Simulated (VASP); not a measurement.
# MgCd3O4 at 2 levels of theory: results, times and hardware

The system is a periodic cell of composition MgCd3O4. A run at the r²SCAN level (16 atoms, 2×2×2 shifted k mesh) needed 5.2 min in VASP, with 1 MPI rank on an Intel Xeon. Every run below took under ten minutes.

Cell: 16 atoms, space group P1, edges of 9.086, 4.543 and 4.543 Å, angles of 90°, 11.72 Å³ per atom. Single points with forces and stress, computed with VASP 6.6.1. Settings: a 2×2×2 shifted k mesh; no spin polarisation. Each one ran with 1 MPI rank on an Intel Xeon.

| Method | Basis | Gap (eV) | Pressure (GPa) | Largest force (eV/Å) | Wall time |
| --- | --- | --- | --- | --- | --- |
| PBEsol | PAW (Cd, Mg, O), 600 eV | 3.14 | 9.9 | 1.595 | 71 s |
| r²SCAN | PAW (Cd, Mg, O), 660 eV | 3.73 | 11.7 | 1.772 | 5.2 min |

No cost ratio is given, since the runs differ in settings. The forces show that the atoms are well away from equilibrium. The time of r²SCAN includes a first step with PBE, which took 80 s.

Each step of the r²SCAN run was launched with `mpirun -np 1 vasp_std > vasp.out`.

Each time is the wall time of a single run on a shared host, where other jobs can slow it. Gaps are read on the k mesh, which can miss the band edges. The results hold for the settings shown, and need not be converged.
